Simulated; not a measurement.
C5H6N2: results and run times by method

C5H6N2 has 13 atoms, and is taken here with a charge of −1 and with spin multiplicity 2. A run at the PBE0-DH/pcseg-2 level (294 basis functions) finished in 25 s, on one NVIDIA H100 GPU and 2 threads of an AMD EPYC 7R13 (Zen 3). Every run below took under a minute.

Neighbour distances: C–N 1.15 Å, C–C 1.47 to 1.54 Å, C–H 1.09 Å. Single point with forces, computed with an electronic-structure code. Settings: STO-3G (41 functions); unrestricted. revPBE-D3(BJ) took 4.4 s on 2 threads of an AMD EPYC 7R13 (Zen 3). Result: energy −299.55556 hartree.

Another geometry was used too. Neighbour distances: C–N 1.13 to 1.24 Å, C–C 1.44 to 1.51 Å, C–H 1.03 to 1.19 Å. The geometry need not be a minimum. Single point, computed with an electronic-structure code. Settings: pcseg-2 (294 functions); unrestricted. PBE0-DH (7 frozen orbitals) took 25 s on one NVIDIA H100 GPU and 2 threads of an AMD EPYC 7R13 (Zen 3). Result: energy −303.27578 hartree.

The PBE0-DH/pcseg-2 run was launched with:
    dft run in.yaml --threads 2 --pin off --events-out ev --progress --plain --max-ram 20480MiB --backend cuda --devices 0, --max-vram 18GiB

Each time is the wall time of a single run on a host shared with other jobs, which makes it rough. Other jobs may have used the GPU too. The times of the program are those of a development build of December 2026. Unless noted, its times include a search for a lower state from other starts. The results hold for the settings shown, and need not be converged.
